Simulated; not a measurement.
# Timings for CH2Ge2: r²SCAN, CCSD(T) and more

CH2Ge2 (SMILES [CH]1=[Ge]=[GeH]1) has 5 atoms, and is taken here as neutral and with spin multiplicity 1. A run at the CCSD(T)/def2-TZVPP level (155 basis functions) finished in 47 s, on 2 threads of an Arm Neoverse V1. Every run below took under a minute.

Neighbour distances: Ge–Ge 2.54 Å, Ge–C 1.86 to 1.91 Å, Ge–H 1.57 Å, C–H 1.09 Å. Single points, computed with an electronic-structure code. Each one ran with 2 threads of an Arm Neoverse V1.

| Method | Basis | Energy (hartree) | Correlation energy (hartree) | HOMO–LUMO gap (eV) | Dipole (D) | Wall time | Notes |
| --- | --- | --- | --- | --- | --- | --- | --- |
| PBE0 | def2-TZVPD (163 functions) | −4192.68136 | – | 4.33 | 0.77 | 4.8 s | also forces |
| CCSD(T) | def2-TZVPP (155 functions) | −4190.36685 | −0.67335 | – | – | 47 s | 19 frozen orbitals |

No ratio is drawn from the two times, since the runs differ in settings.

Another geometry was used too. Neighbour distances: Ge–Ge 2.76 Å, Ge–C 1.80 to 1.98 Å, Ge–H 1.62 Å, C–H 1.08 Å. Single point, computed with an electronic-structure code. Settings: def2-SVP (88 functions); no search from other starts. r²SCAN-D4 took 1.5 s on 2 threads of an Arm Neoverse V1. Result: energy −4192.64759 hartree.

The CCSD(T)/def2-TZVPP run was launched with `dft run input.yaml --threads 2 --pin off --max-ram 4350MiB --events-out events.jsonl --progress --plain --runs-dir runs`.

Times are wall-clock times, each measured once on a host shared with other jobs, which makes it rough. The times of the program are those of a development build of December 2026. Unless noted, its times include a search for a lower state from other starts. Results belong to these settings; their convergence is not shown here.
